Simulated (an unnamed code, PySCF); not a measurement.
How long does CCSD(T) take for C2H11BN2?

C2H11BN2 (SMILES CC[BH-](N)[NH3+]) has 16 atoms, and is taken here as neutral and with spin multiplicity 1. A run at the CCSD(T)/def2-SVP level (125 basis functions) needed 18 s in the unnamed code, on 2 threads of an Intel Xeon at 2.7 GHz.

Neighbour distances include: C–C 1.53 Å, B–N 1.50 to 1.70 Å, B–C 1.62 Å, N–H 1.01 to 1.02 Å. NMR calculations, run with PySCF 2.14.0 (with in-house routines). Settings: pcSseg-1 (140 functions); density fitting. Hardware for each run: 1 thread of an Arm Neoverse V1.

Method  Mean C shielding (ppm)  Mean H shielding (ppm)  HOMO–LUMO gap (eV)
BLYP    156.0                   30.26                   4.27
PBE     162.0                   30.11                   4.42
B3LYP   161.3                   30.30                   6.11
B97-2   166.6                   30.30                   6.46
PBE0    167.8                   30.20                   6.73

Neighbour distances include: C–C 1.53 Å, B–N 1.50 to 1.70 Å, B–C 1.62 Å, N–H 1.01 to 1.02 Å. Single points, run with the unnamed code. Each one ran with 2 threads of an Intel Xeon at 2.7 GHz.

Method   Basis                       Energy (hartree)  Correlation energy (hartree)  Wall time  Notes
MP2      def2-TZVPP (309 functions)  −216.77473        −0.92920                      12 s       5 frozen orbitals
CCSD(T)  def2-SVP (125 functions)    −216.44271        −0.84070                      18 s       5 frozen orbitals

No ratio is drawn from the two times, since the runs differ in settings.

Another geometry was used too. Neighbour distances include: C–C 1.53 Å, B–N 1.48 to 1.73 Å, B–C 1.63 Å, N–H 1.01 Å. Single point, computed with the unnamed code. Settings: def2-SVP (125 functions); no search from other starts. r²SCAN-D4 took 2.3 s on 2 threads of an Intel Xeon at 2.7 GHz. Result: energy −216.93377 hartree.

The CCSD(T)/def2-SVP run was launched with:
    dft run input.yaml --threads 2 --pin off --max-ram 4350MiB --events-out events.jsonl --progress --plain --runs-dir runs

Each time is the wall time of a single run on a shared host, where other jobs can slow it. The unnamed code was a development build of December 2026, and later builds may differ in speed. Unless noted, its times include a search for a lower state from other starts. Results belong to these settings; their convergence is not shown here.
